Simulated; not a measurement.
# The cost of calculations on CH4BClSi

CH4BClSi (SMILES BC=[SiH]Cl) has 8 atoms, and is taken here as neutral and with spin multiplicity 1. A run at the CCSD(T)/def2-TZVPP level (202 basis functions) finished in 85 s, on 2 threads of an Arm Neoverse V1.

Neighbour distances include: Si–Cl 2.03 Å, Si–C 1.71 Å, B–C 1.50 Å, Si–H 1.47 Å. Single points, run with an electronic-structure code. Settings: def2-TZVPP (202 functions). Each run used 2 threads of an Arm Neoverse V1.

| Method | Energy (hartree) | Correlation energy (hartree) | HOMO–LUMO gap (eV) | Wall time | Notes |
| --- | --- | --- | --- | --- | --- |
| PBE-D4 | −814.66371 | – | – | 3.5 s |  |
| r²SCAN-D4 | −814.99756 | – | – | 6.5 s |  |
| B3LYP-D4 | −815.15162 | – | – | 7.0 s |  |
| PBE0-D4 | −814.73949 | – | 5.47 | 6.0 s |  |
| ωB97M-V | −815.01590 | – | – | 17 s |  |
| CCSD(T) | −813.99886 | −0.64366 | – | 85 s | 12 frozen orbitals |

With matching settings and hardware, r²SCAN-D4 took about 1.9 times as long as PBE-D4, ωB97M-V about 4.8 times and CCSD(T) about 24 times.

The CCSD(T) run was launched with `dft run in.yaml --threads 2 --pin off --events-out ev --progress --plain --max-ram 4352MiB`.

Each time is the wall time of a single run on a host shared with other jobs, which makes it rough. The program was a development build of December 2026, and later builds may differ in speed. Unless noted, its times include a search for a lower state from other starts. The results hold for the settings shown, and need not be converged.
